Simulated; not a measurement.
# YCoC2 at 2 levels of theory: results, times and hardware

The system is a crystal of composition YCoC2. A run at the r²SCAN level (4 atoms, 4×4×4 k mesh) needed 15 s, on 2 threads of an Arm Neoverse V2.

Cell: 4 atoms, space group Amm2, edges of 3.575, 3.729 and 3.729 Å, angles of 73.8°, 90° and 90°, 11.93 Å³ per atom. Single points with forces and stress, computed with an electronic-structure code.

| Method | Basis | k mesh | Gap (eV) | Pressure (GPa) | Largest force (eV/Å) | Net moment (μB) | Wall time | Hardware | Notes |
| --- | --- | --- | --- | --- | --- | --- | --- | --- | --- |
| PBE | PAW, 420 eV | 12×12×12 | none | 2.0 | 0.118 | – | 95 s | 1 thread, Intel Xeon Platinum 8488C (Sapphire Rapids) | no spin polarisation; also analysis of states |
| r²SCAN | PAW, 500 eV | 4×4×4 | none | −0.1 | 0.060 | 0.26 | 15 s | 2 threads, Arm Neoverse V2 | spin-polarised |

No ratio is drawn from the two times, since the runs differ in hardware and settings.

The r²SCAN run was launched with `dft run input.yaml --threads 2 --pin off --max-ram 5632MiB --backend cpu --events-out ev --progress --plain --runs-dir out`.

Times are wall-clock times, each measured once on a host shared with other jobs, which makes it rough. The times of the program are those of a development build of December 2026. With spin, its times can include a search for a lower state. Some runs may not have reached the lowest state. The results hold for the settings shown, and need not be converged.
